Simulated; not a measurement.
# Au4Se at 8 levels of theory: results, times and hardware

Au4Se has 5 atoms, and is taken here as neutral and with spin multiplicity 1. A run at the CCSD(T)/def2-SVP level (160 basis functions) finished in 2.3 min, on 4 threads of an Intel Xeon Platinum 8488C (Sapphire Rapids), building on an earlier run.

Neighbour distances: Au–Au 2.65 to 3.38 Å, Au–Se 2.38 Å. Single points, computed with an electronic-structure code. Settings: no search from other starts; core potential; started from an earlier run. Each one ran with 4 threads of an Intel Xeon Platinum 8488C (Sapphire Rapids).

| Method | Basis | Energy (hartree) | Correlation energy (hartree) | HOMO–LUMO gap (eV) | Dipole (D) | Wall time | Notes |
| --- | --- | --- | --- | --- | --- | --- | --- |
| PBE-D4 | def2-TZVP (208 functions) | −2944.45267 | – | 0.87 | 2.52 | 2.6 s | also forces |
| r²SCAN-D4 | def2-TZVP (208 functions) | −2944.85307 | – | 0.99 | – | 4.0 s |  |
| B3LYP-D4 | def2-TZVP (208 functions) | −2944.86729 | – | 1.79 | – | 4.1 s |  |
| PBE0-D4 | def2-TZVP (208 functions) | −2944.32461 | – | 2.10 | – | 5.5 s |  |
| ωB97M-V | def2-TZVP (208 functions) | −2944.12493 | – | 5.41 | – | 11 s |  |
| PBE-QIDH | def2-TZVP (208 functions) | −2943.23942 | – | – | – | 7.0 s | 9 frozen orbitals |
| MP2 | def2-TZVP (208 functions) | −2941.11381 | −2.00405 | – | – | 4.2 s | 9 frozen orbitals |
| CCSD(T) | def2-SVP (160 functions) | −2940.41174 | −1.62887 | – | – | 2.3 min | 9 frozen orbitals |

No ratio to PBE-D4/def2-TZVP is drawn for the higher levels, since the runs differ in settings.

The CCSD(T)/def2-SVP run was launched with `dft run in.yaml --threads 4 --pin off --events-out ev --progress --plain --max-ram 4787MiB`.

Each time is the wall time of a single run on a shared host, where other jobs can slow it. The program was a development build of December 2026, and later builds may differ in speed. The results hold for the settings shown, and need not be converged.
